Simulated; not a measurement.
# The cost of calculations on C4H8OSe

C4H8OSe (SMILES CCC([SeH])C=O) has 14 atoms, and is taken here as neutral and with spin multiplicity 1. A run at the CCSD(T)/def2-SVP level (142 basis functions) needed 31 s, on 4 threads of an Arm Neoverse V1. Every run below took under a minute.

Neighbour distances include: C–Se 1.99 Å, C–O 1.21 Å, C–C 1.51 to 1.52 Å, Se–H 1.47 Å. Single points, run with an electronic-structure code. Each one ran with 4 threads of an Arm Neoverse V1.

| Method | Basis | Energy (hartree) | Correlation energy (hartree) | Wall time | Notes |
| --- | --- | --- | --- | --- | --- |
| MP2 | def2-TZVPP (315 functions) | −2632.10105 | −1.18830 | 8.1 s | 14 frozen orbitals |
| CCSD(T) | def2-SVP (142 functions) | −2631.41762 | −1.06450 | 31 s | 14 frozen orbitals |

No cost ratio is given, since the runs differ in settings.

Another geometry was used too. Neighbour distances include: C–Se 2.00 Å, C–O 1.20 Å, C–C 1.50 to 1.52 Å, Se–H 1.45 Å. Single point, run with an electronic-structure code. Settings: def2-SVP (142 functions); no search from other starts. r²SCAN-D4 took 2.1 s on 4 threads of an Arm Neoverse V1. Result: energy −2633.39870 hartree.

The CCSD(T)/def2-SVP run was launched with `dft run input.yaml --threads 4 --pin off --max-ram 7830MiB --events-out events.jsonl --progress --plain --runs-dir runs`.

Each time is the wall time of a single run on a host shared with other jobs, which makes it rough. The program was a development build of December 2026, and later builds may differ in speed. Unless noted, its times include a search for a lower state from other starts. The results hold for the settings shown, and need not be converged.
